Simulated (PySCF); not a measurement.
# The cost of calculations on C5H7BO2

C5H7BO2 (SMILES CC#CB1OCCO1) has 15 atoms, and is taken here as neutral and with spin multiplicity 1. A TDDFT calculation at the B3LYP/def2-SVPD level (222 basis functions) finished in 63 s in PySCF, on 1 thread of an Arm Neoverse N1.

Neighbour distances include: C–O 1.42 Å, B–O 1.37 Å, C–C 1.22 to 1.54 Å, B–C 1.52 Å. TDDFT calculation with polarisability, run with PySCF 2.14.0 (with in-house routines). Settings: def2-SVPD (222 functions); density fitting; continuum solvent, benzene. B3LYP (6 singlets) took 63 s on 1 thread of an Arm Neoverse N1. Result: lowest singlet excitation 5.40 eV, HOMO–LUMO gap 6.94 eV.

The geometry is the same as above. NMR calculation, computed with PySCF 2.14.0 (with in-house routines). Settings: pcSseg-1 (171 functions); density fitting; continuum solvent, tetrahydrofuran. PBE0 took 37 s on 1 thread of an Arm Neoverse N1. Result: mean C shielding 118.4 ppm, mean H shielding 27.88 ppm, HOMO–LUMO gap 7.46 eV.

Times are wall-clock times, each measured once on a host shared with other jobs, which makes it rough. The results hold for the settings shown, and need not be converged.
